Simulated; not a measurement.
# The cost of calculations on Al32P33

The system is a supercell of composition Al32P33 with a charge of −2 per cell. A run at the HSE06 level (65 atoms, 1×1×1 shifted k mesh) took 19 s, on one NVIDIA GB200 GPU and 8 threads of an Arm Neoverse V2. Every run below took under a minute.

Cell: 65 atoms, edges of 10.940 Å, angles of 90°, 20.14 Å³ per atom. Single point with forces, populations and analysis of states, computed with an electronic-structure code. Settings: plane waves to 420 eV with PAW; a 1×1×1 shifted k mesh; spin-polarised; symmetry off. HSE06 took 19 s on one NVIDIA GB200 GPU and 8 threads of an Arm Neoverse V2. Result: largest force 0.272 eV/Å.

At one k point in this cell, the results of HSE06 may be off.

Starting cell: 65 atoms, edges of 10.940 Å, angles of 90°, 20.14 Å³ per atom. Its atoms' positions may differ from those above. Relaxation of the atoms, run with an electronic-structure code. Further output: populations. Settings: plane waves to 420 eV with PAW; a 1×1×1 shifted k mesh; spin-polarised; symmetry off. PBEsol took 6.6 s on one NVIDIA GB200 GPU and 8 threads of an Arm Neoverse V2. Result: gap 0.11 eV, net moment 0.99 μB.

The HSE06 run was launched with `dft run in.yaml --threads 8 --pin off --max-ram 118750MiB --runs-dir r --events-out ev --progress --plain --backend cuda --devices 0, --max-vram 170GiB`.

Times are wall-clock times, each measured once on a shared host, where other jobs can slow it. Other jobs may have used the GPU too. The program was a development build of December 2026, and later builds may differ in speed. With spin, its times can include a search for a lower state. Gaps lie between the cell's highest filled and lowest empty level on the k mesh. The results hold for the settings shown, and need not be converged.
